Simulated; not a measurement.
# CH4OSeSi: results and run times by method

CH4OSeSi has 8 atoms, and is taken here with a charge of +1 and with spin multiplicity 2. A run at the B3LYP5/def2-TZVPD level (213 basis functions) took 33 s, on 4 threads of an Arm Neoverse V1. Every run below took under a minute.

Neighbour distances include: Si–Se 2.22 Å, C–Se 2.08 Å, Si–C 1.85 Å, C–O 1.37 Å. Single point with forces, computed with an electronic-structure code. Settings: def2-TZVPD (213 functions); unrestricted. B3LYP5 took 33 s on 4 threads of an Arm Neoverse V1. Result: energy −2806.30762 hartree.

Another geometry was used too. Neighbour distances include: Si–Se 2.16 Å, C–Se 2.12 Å, Si–C 1.75 Å, C–O 1.30 Å. The geometry need not be a minimum. Single point, run with an electronic-structure code. Settings: x2c-TZVPPall (208 functions); unrestricted; scalar-relativistic. RPBE-D3(BJ)-ATM took 5.5 s on 4 threads of an Arm Neoverse V1. Result: energy −2835.44501 hartree.

The B3LYP5/def2-TZVPD run was launched with `dft run in.yaml --threads 4 --pin off --events-out ev --progress --plain --max-ram 10444MiB`.

Times are wall-clock times, each measured once on a shared host, where other jobs can slow it. The times of the program are those of a development build of December 2026. Unless noted, its times include a search for a lower state from other starts. The results hold for the settings shown, and need not be converged.
